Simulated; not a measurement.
# How long does r²SCAN take for BSiH5SF?

BSiH5SF (SMILES [BH3-][SH+][SiH]F) has 9 atoms, and is taken here as neutral and with spin multiplicity 2. A run at the r²SCAN-D4/def2-SVP level (89 basis functions) finished in 1.3 s, on 2 threads of an Intel Xeon 6975P-C (Granite Rapids). Every run below took under ten seconds.

Neighbour distances include: Si–S 2.22 Å, Si–F 1.62 Å, B–S 2.02 Å, S–H 1.33 Å. Single points, run with an electronic-structure code. Settings: unrestricted. Each one ran with 2 threads of an Intel Xeon 6975P-C (Granite Rapids).
- r²SCAN-D4 (def2-SVP, 89 functions; no search from other starts): 1.3 s; energy −814.94591 hartree
- HF (STO-3G, 33 functions): 0.12 s; energy −804.07727 hartree

No ratio is drawn from the two times, since the runs differ in settings.

The r²SCAN-D4/def2-SVP run was launched with `dft run input.yaml --threads 2 --pin off --max-ram 4350MiB --events-out events.jsonl --progress --plain --runs-dir runs`.

Times are wall-clock times, each measured once on a shared host, where other jobs can slow it. The program was a development build of December 2026, and later builds may differ in speed. Unless noted, its times include a search for a lower state from other starts. Results belong to these settings; their convergence is not shown here.
